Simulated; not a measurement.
The cost of calculations on Sn12TeO23

The system is a supercell of composition Sn12TeO23. A run at the r²SCAN level (36 atoms, 3×3×2 k mesh) took 3.1 min, on 1 thread of an Intel Xeon Platinum 8259CL (Cascade Lake). Every run below took under ten minutes.

Starting cell: 36 atoms, edges of 6.701, 6.701 and 9.559 Å, angles of 90°, 11.92 Å³ per atom. Relaxation of the atoms, computed with an electronic-structure code. Further output: populations and field gradients. Settings: plane waves to 420 eV with PAW; a 3×3×2 k mesh; no spin polarisation. PBE took 9.2 min on 1 thread of an Intel Xeon Platinum 8259CL (Cascade Lake). Result: no gap.

Cell: 36 atoms, edges of 6.701, 6.701 and 9.559 Å, angles of 90°, 11.92 Å³ per atom. Its atoms' positions may differ from those above. Single point with forces, stress, populations and field gradients, computed with an electronic-structure code. Settings: plane waves to 500 eV with PAW; a 3×3×2 k mesh; no spin polarisation. r²SCAN took 3.1 min on 1 thread of an Intel Xeon Platinum 8259CL (Cascade Lake). Result: gap 0.19 eV, pressure 15.9 GPa, largest force 0.416 eV/Å.

The r²SCAN run was launched with:
    dft run input.yaml --threads 1 --pin off --max-ram 3072MiB --backend cpu --events-out ev --progress --plain --runs-dir out

Times are wall-clock times, each measured once on a shared host, where other jobs can slow it. The times of the program are those of a development build of December 2026. Gaps lie between the cell's highest filled and lowest empty level on the k mesh. Results belong to these settings; their convergence is not shown here.
